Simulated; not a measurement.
# GaGeH4F: results and run times by method

GaGeH4F has 7 atoms, and is taken here as neutral and with spin multiplicity 3, which need not be its ground state. A run at the PBE0/def2-TZVPD level (184 basis functions) took 9.6 s, on 2 threads of an Arm Neoverse V2.

Neighbour distances: Ga–Ge 2.63 Å, Ga–F 1.76 Å, Ge–H 1.58 to 1.71 Å, Ga–H 1.55 to 1.79 Å. Single point, run with an electronic-structure code. Settings: def2-TZVPD (184 functions); unrestricted. PBE0 took 9.6 s on 2 threads of an Arm Neoverse V2. Result: energy −4103.41007 hartree.

Another geometry was used too. Neighbour distances: Ga–Ge 2.65 Å, Ga–F 1.74 Å, Ge–H 1.59 to 1.83 Å, Ga–H 1.53 to 1.76 Å. Single point, run with an electronic-structure code. Settings: def2-SVP (98 functions); unrestricted; no search from other starts. r²SCAN-D4 took 2.5 s on 2 threads of an Arm Neoverse V2. Result: energy −4103.33419 hartree.

The PBE0/def2-TZVPD run was launched with `dft run input.yaml --threads 2 --pin off --max-ram 4350MiB --events-out events.jsonl --progress --plain --runs-dir runs`.

Each time is the wall time of a single run on a shared host, where other jobs can slow it. The program was a development build of December 2026, and later builds may differ in speed. Unless noted, its times include a search for a lower state from other starts. The results hold for the settings shown, and need not be converged.
